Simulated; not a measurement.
# How long does PBE0 take for CuSnSiH?

CuSnSiH (SMILES [SiH]1=[Sn+][Cu-]1) has 4 atoms, and is taken here as neutral and with spin multiplicity 3, which need not be its ground state. A run at the PBE0/def2-TZVPD level (156 basis functions) needed 68 s, on 1 thread of an Arm Neoverse V1.

Neighbour distances: Cu–Sn 2.62 Å, Sn–Si 2.45 Å, Cu–Si 2.29 Å, Si–H 1.52 Å. Single point, computed with an electronic-structure code. Settings: def2-TZVPD (156 functions); unrestricted; core potential. PBE0 took 68 s on 1 thread of an Arm Neoverse V1. Result: energy −2144.51524 hartree.

Another geometry was used too. Neighbour distances: Cu–Sn 2.51 Å, Sn–Si 2.34 Å, Cu–Si 2.53 Å, Si–H 1.47 Å. Single point, computed with an electronic-structure code. Settings: def2-SVP (80 functions); unrestricted; no search from other starts; core potential. r²SCAN-D4 took 8.7 s on 1 thread of an Arm Neoverse V1. Result: energy −2144.55307 hartree.

The PBE0/def2-TZVPD run was launched with `dft run input.yaml --threads 1 --pin off --max-ram 2610MiB --events-out events.jsonl --progress --plain --runs-dir runs`.

Each time is the wall time of a single run on a host shared with other jobs, which makes it rough. The program was a development build of December 2026, and later builds may differ in speed. Unless noted, its times include a search for a lower state from other starts. The results hold for the settings shown, and need not be converged.
